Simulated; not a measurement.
# The cost of calculations on Ca8CuF16

The system is a supercell of composition Ca8CuF16 with a charge of +1 per cell. A run at the HSE06 level (25 atoms, 1×1×1 shifted k mesh) took 14 s, on 8 threads of an Intel Xeon Platinum 8259CL (Cascade Lake). Every run below took under a minute.

Cell: 25 atoms, edges of 7.795 Å, angles of 60°, 13.40 Å³ per atom. Single points with forces, run with an electronic-structure code. Settings: no spin polarisation. Hardware for each run: 8 threads of an Intel Xeon Platinum 8259CL (Cascade Lake).
- LDA (plane waves to 420 eV with PAW (an earlier set); 1×1×1 shifted mesh): 2.1 s; gap 2.94 eV, largest force 0.208 eV/Å
- PBE (plane waves to 420 eV with PAW (an earlier set); 2×2×2 shifted mesh): 4.4 s; gap 3.03 eV, largest force 0.025 eV/Å
- r²SCAN (plane waves to 500 eV with PAW (an earlier set); 1×1×1 shifted mesh): 3.6 s; gap 3.52 eV, largest force 0.099 eV/Å
- HSE06 (plane waves to 420 eV with PAW (an earlier set); 1×1×1 shifted mesh): 14 s; gap 5.58 eV, largest force 0.080 eV/Å

On like hardware and at like settings, HSE06 took about 6.9 times as long as LDA. No ratio to LDA is drawn for r²SCAN, since the runs differ in settings. From LDA to HSE06 the gap goes from 2.94 to 5.58 eV.

The HSE06 run was launched with `dft run input.yaml --threads 8 --pin off --max-ram 18841MiB --backend cpu --events-out ev --progress --plain --runs-dir out`.

Times are wall-clock times, each measured once on a shared host, where other jobs can slow it. The times of the program are those of a development build of December 2026. Gaps lie between the cell's highest filled and lowest empty level on the k mesh. The 1×1×1 mesh is coarse, and a denser one would cost more. The results hold for the settings shown, and need not be converged.
